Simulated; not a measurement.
# Mg2Ni3P at 3 levels of theory: results, times and hardware

The system is a crystal of composition Mg2Ni3P. A run at the r²SCAN level (6 atoms, 9×9×9 k mesh) took 9.0 min, on 1 thread of an Arm Neoverse V1. Every run below took under ten minutes.

Cell: 6 atoms, space group R-3m, edges of 4.626 Å, angles of 65.3°, 13.01 Å³ per atom. Single points with forces, stress, bands on a path, DOS, Bader charges and populations, run with an electronic-structure code. Settings: a 9×9×9 k mesh. Hardware for each run: 1 thread of an Arm Neoverse V1.

| Method | Basis | Gap (eV) | Pressure (GPa) | Largest force (eV/Å) | Wall time | Notes |
| --- | --- | --- | --- | --- | --- | --- |
| PBE | PAW, 420 eV | none | 0.0 | 0.000 | 2.4 min | no spin polarisation; also fields on a grid |
| PBEsol | PAW, 420 eV | none | −5.0 | 0.023 | 2.4 min | no spin polarisation; also fields on a grid |
| r²SCAN | PAW, 500 eV | none | −4.2 | 0.014 | 9.0 min | spin-polarised |

No ratio to PBE is drawn for r²SCAN, since the runs differ in settings.

The r²SCAN run was launched with `dft run input.yaml --threads 1 --pin off --max-ram 2560MiB --backend cpu --events-out ev --progress --plain --runs-dir out`.

Each time is the wall time of a single run on a shared host, where other jobs can slow it. The times of the program are those of a development build of December 2026. With spin, its times can include a search for a lower state. Some runs may not have reached the lowest state. Results belong to these settings; their convergence is not shown here.
